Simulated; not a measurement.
# C4H11BO3 at 10 levels of theory: results, times and hardware

C4H11BO3 has 19 atoms, and is taken here as neutral and with spin multiplicity 1. A run at the CCSD(T)/def2-TZVP level (306 basis functions) finished in 5.2 min, on 8 threads of an Intel Xeon Platinum 8488C (Sapphire Rapids). Every run below took under ten minutes.

Neighbour distances: B–O 1.35 to 1.38 Å, C–C 1.42 to 1.49 Å, O–H 0.96 Å, C–H 1.09 to 1.28 Å. No bond of normal length joins BH2O3 and C4H9, which come within 1.37 Å. The geometry comes from a search for a transition state. Single points, run with an electronic-structure code. Hardware for each run: 8 threads of an Intel Xeon Platinum 8488C (Sapphire Rapids).

| Method | Basis | Energy (hartree) | Dipole (D) | Wall time | Notes |
| --- | --- | --- | --- | --- | --- |
| LDA | def2-TZVPP | −406.44043 | 5.74 | 2.4 s | also forces |
| PBE-D4 | def2-TZVPP | −409.33072 | 5.64 | 3.2 s | also forces |
| B97M-V | def2-TZVPP | −409.76333 | 6.00 | 9.2 s | also forces |
| r²SCAN-D4 | def2-TZVPP | −409.59761 | 5.93 | 5.2 s | also forces |
| B3LYP-D4 | def2-TZVPP | −409.85167 | 6.14 | 6.0 s | also forces |
| PBE0-D4 | def2-TZVPP | −409.35196 | 6.17 | 5.1 s | also forces |
| ωB97M-V | def2-TZVPP | −409.64607 | 6.38 | 9.3 s | also forces |
| B2PLYP | def2-TZVPP | −409.49225 | – | 6.9 s |  |
| MP2 | def2-TZVPP | −408.89962 | – | 5.3 s |  |
| CCSD(T) | def2-TZVP (306 functions) | −408.97646 | – | 5.2 min |  |

On like hardware and at like settings, r²SCAN-D4/def2-TZVPP took about 1.6 times as long as PBE-D4/def2-TZVPP, and ωB97M-V/def2-TZVPP about 2.9 times. No ratio to PBE-D4/def2-TZVPP is drawn for B2PLYP/def2-TZVPP, MP2/def2-TZVPP or CCSD(T)/def2-TZVP, since the runs differ in settings.

The CCSD(T)/def2-TZVP run was launched with `dft run input.yaml --threads 8 --pin off --max-ram 18432MiB --backend cpu --events-out ev --progress --plain --runs-dir out`.

Each time is the wall time of a single run on a shared host, where other jobs can slow it. The program was a development build of December 2026, and later builds may differ in speed. Unless noted, its times include a search for a lower state from other starts. Results belong to these settings; their convergence is not shown here.
